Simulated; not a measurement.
# CF2OZn at 3 levels of theory: results, times and hardware

CF2OZn (SMILES F[C]=[O+][Zn][F]) has 5 atoms, and is taken here with a charge of +1 and with spin multiplicity 2. A run at the CCSD(T)/def2-SVP level (87 basis functions) finished in 64 s, on 1 thread of an Arm Neoverse V1. Every run below took under five minutes.

Neighbour distances: Zn–F 1.71 Å, Zn–O 1.92 Å, C–F 1.26 Å, C–O 1.21 Å. Single points, computed with an electronic-structure code. Settings: unrestricted. Each one ran with 1 thread of an Arm Neoverse V1.

| Method | Basis | Energy (hartree) | Correlation energy (hartree) | Wall time | Notes |
| --- | --- | --- | --- | --- | --- |
| PBE0 | def2-TZVPD (208 functions) | −2091.64124 | – | 23 s | also forces |
| MP2 | def2-TZVPP (188 functions) | −2090.90373 | −1.64886 | 13 s | 9 frozen orbitals |
| CCSD(T) | def2-SVP (87 functions) | −2089.63064 | −1.01001 | 64 s | 9 frozen orbitals |

No ratio to PBE0/def2-TZVPD is drawn for MP2/def2-TZVPP or CCSD(T)/def2-SVP, since the runs differ in settings.

The CCSD(T)/def2-SVP run was launched with `dft run input.yaml --threads 1 --pin off --max-ram 2610MiB --events-out events.jsonl --progress --plain --runs-dir runs`.

Times are wall-clock times, each measured once on a shared host, where other jobs can slow it. The times of the program are those of a development build of December 2026. Unless noted, its times include a search for a lower state from other starts. The results hold for the settings shown, and need not be converged.
